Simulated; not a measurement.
# C5H8BrCl: results and run times by method

C5H8BrCl (SMILES ClC1(Br)CCCC1) has 15 atoms, and is taken here as neutral and with spin multiplicity 1. A run at the CCSD(T)/def2-SVP level (160 basis functions) finished in 1.9 min, on 2 threads of an Arm Neoverse V2.

Neighbour distances: C–Br 1.97 Å, C–Cl 1.82 Å, C–C 1.53 to 1.56 Å, C–H 1.11 Å. Single points, run with an electronic-structure code. Each one ran with 2 threads of an Arm Neoverse V2.
- MP2 (def2-TZVPP, 357 functions; 19 frozen orbitals): 24 s; energy −3227.31509 hartree, correlation energy −1.32469 hartree
- CCSD(T) (def2-SVP, 160 functions; 19 frozen orbitals): 1.9 min; energy −3226.47646 hartree, correlation energy −1.16980 hartree

No ratio is drawn from the two times, since the runs differ in settings.

Another geometry was used too. Neighbour distances: C–Br 1.98 Å, C–Cl 1.78 Å, C–C 1.52 to 1.54 Å, C–H 1.09 Å. Single point, run with an electronic-structure code. Settings: def2-SVP (160 functions); no search from other starts. r²SCAN-D4 took 5.4 s on 2 threads of an Arm Neoverse V2. Result: energy −3228.95878 hartree, HOMO–LUMO gap 5.68 eV.

The CCSD(T)/def2-SVP run was launched with `dft run input.yaml --threads 2 --pin off --max-ram 5220MiB --events-out events.jsonl --progress --plain --runs-dir runs`.

Times are wall-clock times, each measured once on a host shared with other jobs, which makes it rough. The program was a development build of December 2026, and later builds may differ in speed. Unless noted, its times include a search for a lower state from other starts. The results hold for the settings shown, and need not be converged.
